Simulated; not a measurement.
# What HF and r²SCAN cost for Al2H2S2F4

Al2H2S2F4 has 10 atoms, and is taken here as neutral and with spin multiplicity 1. A run at the r²SCAN-D4/def2-SVP level (138 basis functions) needed 4.8 s, on 2 threads of an Arm Neoverse V2. Every run below took under ten seconds.

Neighbour distances include: S–S 2.09 Å, Al–S 2.33 Å, Al–Al 2.70 Å, Al–F 1.64 Å. Single points, computed with an electronic-structure code. Each one ran with 2 threads of an Arm Neoverse V2.
- r²SCAN-D4 (def2-SVP, 138 functions; no search from other starts): 4.8 s; energy −1681.20572 hartree, HOMO–LUMO gap 3.69 eV
- HF (STO-3G, 58 functions): 0.44 s; energy −1657.93197 hartree

No ratio is drawn from the two times, since the runs differ in settings.

The r²SCAN-D4/def2-SVP run was launched with `dft run input.yaml --threads 2 --pin off --max-ram 6090MiB --events-out events.jsonl --progress --plain --runs-dir runs`.

Times are wall-clock times, each measured once on a shared host, where other jobs can slow it. The program was a development build of December 2026, and later builds may differ in speed. Unless noted, its times include a search for a lower state from other starts. Results belong to these settings; their convergence is not shown here.
